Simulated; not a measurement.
# The cost of calculations on FeGa47O72

The system is a supercell of composition FeGa47O72 with a charge of −2 per cell. A run at the r²SCAN level (120 atoms, 1×1×1 shifted k mesh) took 19 s, on one NVIDIA GB300 GPU and 8 threads of an Arm Neoverse V2.

Cell: 120 atoms, edges of 12.277, 9.142 and 11.621 Å, angles of 90°, 103.7° and 90°, 10.56 Å³ per atom. Single point with forces, populations and analysis of states, run with an electronic-structure code. Settings: plane waves to 500 eV with PAW; a 1×1×1 shifted k mesh; spin-polarised; symmetry off. r²SCAN took 19 s on one NVIDIA GB300 GPU and 8 threads of an Arm Neoverse V2. Result: gap 0.02 eV, net moment 4.40 μB.

Starting cell: 120 atoms, edges of 12.277, 9.142 and 11.621 Å, angles of 90°, 103.7° and 90°, 10.56 Å³ per atom. Its atoms' positions may differ from those above. Relaxation of the atoms, run with an electronic-structure code. Further output: populations. Settings: plane waves to 420 eV with PAW; a 1×1×1 shifted k mesh; spin-polarised; symmetry off. PBEsol took 17 s on one NVIDIA GB300 GPU and 8 threads of an Arm Neoverse V2. Result: gap 0.03 eV, net moment 4.59 μB.

The r²SCAN run was launched with `dft run in.yaml --threads 8 --pin off --max-ram 118750MiB --runs-dir r --events-out ev --progress --plain --backend cuda --devices 0,`.

Each time is the wall time of a single run on a shared host, where other jobs can slow it. Other jobs may have used the GPU too. The program was a development build of December 2026, and later builds may differ in speed. With spin, its times can include a search for a lower state. Gaps lie between the cell's highest filled and lowest empty level on the k mesh. The results hold for the settings shown, and need not be converged.
